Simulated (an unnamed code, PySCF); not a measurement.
C4H5BF2O2 at 3 levels of theory: results, times and hardware

C4H5BF2O2 (SMILES O=C1COCC1B(F)F) has 14 atoms, and is taken here as neutral and with spin multiplicity 1.

Neighbour distances include: C–O 1.20 to 1.41 Å, B–F 1.31 Å, C–C 1.52 to 1.54 Å, B–C 1.59 Å. Single points, run with the unnamed code. Each run used 4 threads of an Arm Neoverse V1.

Method     Basis                     Energy (hartree)  Wall time  Notes
r²SCAN-D4  def2-SVP (151 functions)  −529.86570        2.3 s      no search from other starts
HF         STO-3G (50 functions)     −520.80090        0.24 s

No cost ratio is given, since the runs differ in settings.

Another geometry was used too. Neighbour distances include: C–O 1.19 to 1.41 Å, B–F 1.31 to 1.32 Å, C–C 1.52 to 1.54 Å, B–C 1.58 Å. NMR calculation with field gradients, computed with PySCF 2.14.0 (with in-house routines). Settings: pcSseg-1 (178 functions); density fitting; PBE0. Result: mean C shielding 84.6 ppm, mean H shielding 27.77 ppm, HOMO–LUMO gap 6.46 eV.

The r²SCAN-D4/def2-SVP run was launched with:
    dft run input.yaml --threads 4 --pin off --max-ram 7830MiB --events-out events.jsonl --progress --plain --runs-dir runs

Each time is the wall time of a single run on a shared host, where other jobs can slow it. The unnamed code was a development build of December 2026, and later builds may differ in speed. Unless noted, its times include a search for a lower state from other starts. Results belong to these settings; their convergence is not shown here.
